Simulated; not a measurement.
# BSiHClF2: results and run times by method

BSiHClF2 (SMILES F[B-](F)=[SiH]Cl) has 6 atoms, and is taken here with a charge of −1 and with spin multiplicity 1. A run at the CCSD(T)/def2-SVPD level (125 basis functions) took 6.3 s, on 2 threads of an Intel Xeon 6975P-C (Granite Rapids). Every run below took under ten seconds.

Neighbour distances: Si–Cl 2.25 Å, B–Si 2.02 Å, B–F 1.36 to 1.37 Å, Si–H 1.53 Å. Single points, computed with an electronic-structure code. Each run used 2 threads of an Intel Xeon 6975P-C (Granite Rapids).
- PBE0 (def2-TZVPD, 215 functions; also forces): 3.6 s; energy −974.65043 hartree, HOMO–LUMO gap 4.46 eV
- MP2 (def2-TZVPPD, 233 functions; 13 frozen orbitals): 3.9 s; energy −973.78386 hartree, correlation energy −0.91097 hartree
- CCSD(T) (def2-SVPD, 125 functions; 13 frozen orbitals): 6.3 s; energy −973.12883 hartree, correlation energy −0.77532 hartree

No ratio to PBE0/def2-TZVPD is drawn for MP2/def2-TZVPPD or CCSD(T)/def2-SVPD, since the runs differ in settings.

Another geometry was used too. Neighbour distances: Si–Cl 2.18 Å, B–Si 1.87 Å, B–F 1.38 to 1.39 Å, Si–H 1.48 Å. Single point, computed with an electronic-structure code. Settings: def2-SVPD (125 functions); no search from other starts. r²SCAN-D4 took 1.1 s on 2 threads of an Intel Xeon 6975P-C (Granite Rapids). Result: energy −974.46837 hartree, HOMO–LUMO gap 3.10 eV.

The highest filled level lies above zero in at least one run, where the extra charge is then held only by the finite basis.

The CCSD(T)/def2-SVPD run was launched with `dft run input.yaml --threads 2 --pin off --max-ram 4350MiB --events-out events.jsonl --progress --plain --runs-dir runs`.

Each time is the wall time of a single run on a host shared with other jobs, which makes it rough. The times of the program are those of a development build of December 2026. Unless noted, its times include a search for a lower state from other starts. Results belong to these settings; their convergence is not shown here.
